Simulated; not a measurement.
How long does CCSD(T) take for C2H3ClMg?

C2H3ClMg (SMILES C=[CH][Mg][Cl]) has 7 atoms, and is taken here as neutral and with spin multiplicity 1. A run at the CCSD(T)/def2-TZVPP level (178 basis functions) needed 61 s, on 2 threads of an Arm Neoverse V1.

Neighbour distances: Mg–Cl 2.19 Å, Mg–C 2.06 Å, C–C 1.34 Å, C–H 1.09 Å. Single points, run with an electronic-structure code. Settings: def2-TZVPP (178 functions). Hardware for each run: 2 threads of an Arm Neoverse V1.

Method     Energy (hartree)  Correlation energy (hartree)  HOMO–LUMO gap (eV)  Wall time  Notes
PBE-D4     −737.95904        –                             –                   2.0 s
r²SCAN-D4  −738.27226        –                             –                   4.4 s
B3LYP-D4   −738.42765        –                             –                   2.5 s
PBE0-D4    −738.02424        –                             6.56                2.6 s
ωB97M-V    −738.30625        –                             –                   9.0 s
CCSD(T)    −737.45686        −0.77623                      –                   61 s       8 frozen orbitals

With matching settings and hardware, r²SCAN-D4 took about 2.2 times as long as PBE-D4, ωB97M-V about 4.5 times and CCSD(T) about 30 times.

The CCSD(T) run was launched with:
    dft run in.yaml --threads 2 --pin off --events-out ev --progress --plain --max-ram 4352MiB

Times are wall-clock times, each measured once on a shared host, where other jobs can slow it. The program was a development build of December 2026, and later builds may differ in speed. Unless noted, its times include a search for a lower state from other starts. The results hold for the settings shown, and need not be converged.
